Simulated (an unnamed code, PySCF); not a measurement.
# Timings for C6H9B: LDA, PBE0 and more

C6H9B (SMILES BC(=C)C(=C)C=C) has 16 atoms, and is taken here as neutral and with spin multiplicity 1. A TDDFT calculation at the PBE0/def2-SVPD level (212 basis functions) took 30 s in PySCF, on 1 thread of an Arm Neoverse V2.

Neighbour distances: C–C 1.33 to 1.48 Å, B–C 1.55 Å, C–H 1.08 Å, B–H 1.17 Å. TDDFT calculations with polarisability, run with PySCF 2.14.0 (with in-house routines). Settings: density fitting. Each run used 1 thread of an Arm Neoverse V2.
- LDA (MINI, 44 functions; 1 singlet and 2 triplets; Tamm–Dancoff): 3.8 s; lowest singlet excitation 2.91 eV, HOMO–LUMO gap 2.73 eV
- PBE0 (def2-SVPD, 212 functions; 6 singlets and 2 triplets; also fields on a grid): 30 s; lowest singlet excitation 3.82 eV, HOMO–LUMO gap 4.87 eV

No ratio is drawn from the two times, since the runs differ in settings.

Another geometry was used too. Neighbour distances: C–C 1.33 to 1.49 Å, B–C 1.55 Å, C–H 1.08 Å, B–H 1.17 Å. Single point, run with the unnamed code. Settings: def2-SVP (143 functions); no search from other starts. r²SCAN-D4 result: energy −258.45340 hartree, HOMO–LUMO gap 2.98 eV.

The r²SCAN-D4/def2-SVP run was launched with `dft run input.yaml --threads 2 --pin off --max-ram 5220MiB --events-out events.jsonl --progress --plain --runs-dir runs`.

Times are wall-clock times, each measured once on a host shared with other jobs, which makes it rough. The results hold for the settings shown, and need not be converged.
